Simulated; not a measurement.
What r²SCAN and CCSD(T) cost for C4H3FO2Se

C4H3FO2Se (SMILES O=CC1=C(F)[Se]CO1) has 11 atoms, and is taken here as neutral and with spin multiplicity 1. A run at the CCSD(T)/def2-SVP level (145 basis functions) finished in 27 s, on 4 threads of an Intel Xeon Platinum 8488C (Sapphire Rapids).

Neighbour distances include: C–Se 1.91 to 2.02 Å, C–F 1.32 Å, C–O 1.21 to 1.40 Å, C–C 1.36 to 1.47 Å. Single points, computed with an electronic-structure code. Hardware for each run: 4 threads of an Intel Xeon Platinum 8488C (Sapphire Rapids).

Method   Basis                       Energy (hartree)  Correlation energy (hartree)  Wall time  Notes
MP2      def2-TZVPP (307 functions)  −2803.91413       −1.60261                      8.7 s      16 frozen orbitals
CCSD(T)  def2-SVP (145 functions)    −2802.89479       −1.36672                      27 s       16 frozen orbitals

No ratio is drawn from the two times, since the runs differ in settings.

Another geometry was used too. Neighbour distances include: C–Se 1.89 to 2.00 Å, C–F 1.32 Å, C–O 1.20 to 1.40 Å, C–C 1.35 to 1.46 Å. Single point, computed with an electronic-structure code. Settings: def2-SVP (145 functions); no search from other starts. r²SCAN-D4 took 1.4 s on 4 threads of an Intel Xeon Platinum 8488C (Sapphire Rapids). Result: energy −2805.20151 hartree.

The CCSD(T)/def2-SVP run was launched with:
    dft run input.yaml --threads 4 --pin off --max-ram 7830MiB --events-out events.jsonl --progress --plain --runs-dir runs

Each time is the wall time of a single run on a host shared with other jobs, which makes it rough. The times of the program are those of a development build of December 2026. Unless noted, its times include a search for a lower state from other starts. Results belong to these settings; their convergence is not shown here.
